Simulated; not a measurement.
# The cost of calculations on SiH2Cl4

SiH2Cl4 has 7 atoms, and is taken here as neutral and with spin multiplicity 1. A run at the CCSD(T)/def2-TZVPP level (238 basis functions) took 1.8 min, on 4 threads of an Arm Neoverse V2. Every run below took under five minutes.

Neighbour distances: Si–Cl 2.02 Å, H–H 0.75 Å. No bond of normal length joins SiCl4 and H2, which come within 3.45 Å. The geometry need not be a minimum. Single points, run with an electronic-structure code. Each one ran with 4 threads of an Arm Neoverse V2.

| Method | Basis | Energy (hartree) | Correlation energy (hartree) | HOMO–LUMO gap (eV) | Wall time | Notes |
| --- | --- | --- | --- | --- | --- | --- |
| LDA | def2-TZVPP (238 functions) | −2124.62513 | – | – | 1.1 s |  |
| PBE-D4 | def2-TZVPP (238 functions) | −2130.85111 | – | – | 2.0 s |  |
| B97M-V | def2-TZVPP (238 functions) | −2131.20032 | – | – | 9.0 s |  |
| r²SCAN-D4 | def2-TZVPP (238 functions) | −2131.60576 | – | – | 4.3 s |  |
| HF | STO-3G (47 functions) | −2105.23829 | – | – | 0.15 s |  |
| B3LYP-D4 | def2-TZVPP (238 functions) | −2131.83852 | – | – | 3.2 s |  |
| PBE0-D4 | def2-TZVPP (238 functions) | −2131.02799 | – | 8.98 | 3.9 s |  |
| ωB97M-V | def2-TZVPP (238 functions) | −2131.63879 | – | – | 9.0 s |  |
| B2PLYP | def2-TZVPP (238 functions) | −2131.10649 | – | – | 4.9 s | 25 frozen orbitals |
| MP2 | def2-QZVPP (410 functions) | −2129.39174 | −0.98850 | – | 14 s | 25 frozen orbitals |
| RPA@PBE | def2-TZVPP (238 functions) | −2129.75963 | −1.48023 | – | 4.3 s | 25 frozen orbitals |
| CCSD(T) | def2-TZVPP (238 functions) | −2129.34818 | −1.00531 | – | 1.8 min | 25 frozen orbitals |

At the same numerical settings on the same kind of machine, B2PLYP/def2-TZVPP took about 2.5 times as long as PBE-D4/def2-TZVPP, RPA@PBE/def2-TZVPP about 2.2 times and CCSD(T)/def2-TZVPP about 55 times. No ratio to PBE-D4/def2-TZVPP is drawn for MP2/def2-QZVPP, since the runs differ in settings.

The CCSD(T)/def2-TZVPP run was launched with `dft run in.yaml --threads 4 --pin off --events-out ev --progress --plain --max-ram 9574MiB`.

Times are wall-clock times, each measured once on a shared host, where other jobs can slow it. The times of the program are those of a development build of December 2026. Unless noted, its times include a search for a lower state from other starts. The results hold for the settings shown, and need not be converged.
